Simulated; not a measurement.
# What PBE and CCSD(T) cost for CH4BOSi

CH4BOSi has 8 atoms, and is taken here with a charge of −1 and with spin multiplicity 1. A run at the CCSD(T)/def2-TZVPPD level (230 basis functions) needed 2.3 min, on 2 threads of an Arm Neoverse V1. Every run below took under five minutes.

Neighbour distances include: Si–C 1.70 Å, B–Si 2.43 Å, B–C 1.44 Å, Si–H 1.50 Å. No bond of normal length joins CH2BSi and H2O, which come within 1.93 Å. Single points, computed with an electronic-structure code. Settings: def2-TZVPPD (230 functions). Each one ran with 2 threads of an Arm Neoverse V1.

| Method | Energy (hartree) | Correlation energy (hartree) | HOMO–LUMO gap (eV) | Wall time | Notes |
| --- | --- | --- | --- | --- | --- |
| PBE-D4 | −429.71713 | – | – | 4.1 s |  |
| r²SCAN-D4 | −429.92589 | – | – | 8.0 s |  |
| B3LYP-D4 | −430.07558 | – | – | 4.6 s |  |
| PBE0-D4 | −429.74475 | – | 2.90 | 4.5 s |  |
| ωB97M-V | −429.95811 | – | – | 14 s |  |
| CCSD(T) | −429.30781 | −0.70832 | – | 2.3 min | 8 frozen orbitals |

On like hardware and at like settings, r²SCAN-D4 took about 2.0 times as long as PBE-D4, ωB97M-V about 3.3 times and CCSD(T) about 33 times.

The CCSD(T) run was launched with `dft run in.yaml --threads 2 --pin off --events-out ev --progress --plain --max-ram 4352MiB`.

Each time is the wall time of a single run on a shared host, where other jobs can slow it. The program was a development build of December 2026, and later builds may differ in speed. Unless noted, its times include a search for a lower state from other starts. The results hold for the settings shown, and need not be converged.
